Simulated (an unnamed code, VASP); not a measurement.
# What PBE and HSE06 cost for CuAl15N16

The system is a supercell of composition CuAl15N16 with a charge of −2 per cell. A run at the HSE06 level (32 atoms, 1×1×1 shifted k mesh) took 6.3 s in the unnamed code, on 8 threads of an Intel Xeon 6975P-C (Granite Rapids), building on an earlier run.

Cell: 32 atoms, edges of 6.260, 6.260 and 10.035 Å, angles of 90°, 90° and 120°, 10.64 Å³ per atom. Single points with forces, run with the unnamed code. Settings: a 1×1×1 shifted k mesh; no spin polarisation. Hardware for each run: 8 threads of an Intel Xeon 6975P-C (Granite Rapids).

| Method | Basis | Gap (eV) | Largest force (eV/Å) | Wall time | Notes |
| --- | --- | --- | --- | --- | --- |
| LDA | PAW (an earlier set), 420 eV | 2.94 | 0.182 | 1.1 s |  |
| PBE | PAW (an earlier set), 550 eV | 2.97 | 0.020 | 1.4 s |  |
| r²SCAN | PAW (an earlier set), 500 eV | 3.31 | 0.132 | 1.9 s |  |
| HSE06 | PAW (an earlier set), 420 eV | 4.41 | 0.185 | 6.3 s | started from an earlier run; also populations and analysis of states |

No ratio to PBE is drawn for r²SCAN or HSE06, since the runs differ in settings. From LDA to HSE06 the gap goes from 2.94 to 4.41 eV.

The cell is the same as above. Single points with forces and stress, run with VASP 6.6.1. Settings: a 1×1×1 shifted k mesh; no spin polarisation; symmetry off.

| Method | Basis | Largest force (eV/Å) | Hardware | Notes |
| --- | --- | --- | --- | --- |
| PBE | PAW (Al, Cu, N), 520 eV | 0.039 | 1 MPI rank, Intel Xeon Platinum 8259CL (Cascade Lake) |  |
| r²SCAN | PAW (Al, Cu, N), 580 eV | 0.156 | 1 MPI rank, Intel Xeon Platinum 8488C (Sapphire Rapids) | also fields on a grid |
| HSE06 | PAW (Al, Cu, N), 520 eV | 0.191 | 1 MPI rank, Intel Xeon Platinum 8488C (Sapphire Rapids) | PRECFOCK = Fast; also fields on a grid |

The HSE06 (unnamed code) run was launched with `dft run input.yaml --threads 8 --pin off --max-ram 18841MiB --backend cpu --events-out ev --progress --plain --runs-dir out`.

Times are wall-clock times, each measured once on a host shared with other jobs, which makes it rough. The unnamed code was a development build of December 2026, and later builds may differ in speed. Gaps lie between the cell's highest filled and lowest empty level on the k mesh. The 1×1×1 mesh is coarse, and a denser one would cost more. Results belong to these settings; their convergence is not shown here.
